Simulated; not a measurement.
# How long does PBE0 take for WPH9?

WPH9 has 11 atoms, and is taken here as neutral and with spin multiplicity 1. A geometry optimisation at the PBE0-D4/def2-SVP level (95 basis functions) took 35 s, on 2 threads of an Arm Neoverse V1. Every run below took under a minute.

Neighbour distances at the start: W–H 1.66 to 1.71 Å, P–H 1.43 Å. No bond of normal length joins WH6 and PH3, which come within 1.86 Å. Geometry optimisation, computed with an electronic-structure code. Settings: def2-SVP (95 functions); core potential. PBE0-D4 took 35 s on 2 threads of an Arm Neoverse V1. Result: energy −413.44392 hartree, dipole 2.23 D.

Neighbour distances at the start: W–H 1.65 to 1.72 Å, P–H 1.41 to 1.42 Å. No bond of normal length joins WH6 and PH3, which come within 1.87 Å. Geometry optimisation, run with an electronic-structure code. Settings: def2-SVP (95 functions); core potential. HF took 37 s on 1 thread of an Arm Neoverse N1. Result: energy −412.05581 hartree, dipole 1.97 D.

The PBE0-D4 run was launched with `dft run input.yaml --threads 2 --pin off --max-ram 3072MiB --backend cpu --events-out ev --progress --plain --runs-dir out`.

Each time is the wall time of a single run on a host shared with other jobs, which makes it rough. The program was a development build of December 2026, and later builds may differ in speed. Unless noted, its times include a search for a lower state from other starts. The results hold for the settings shown, and need not be converged.
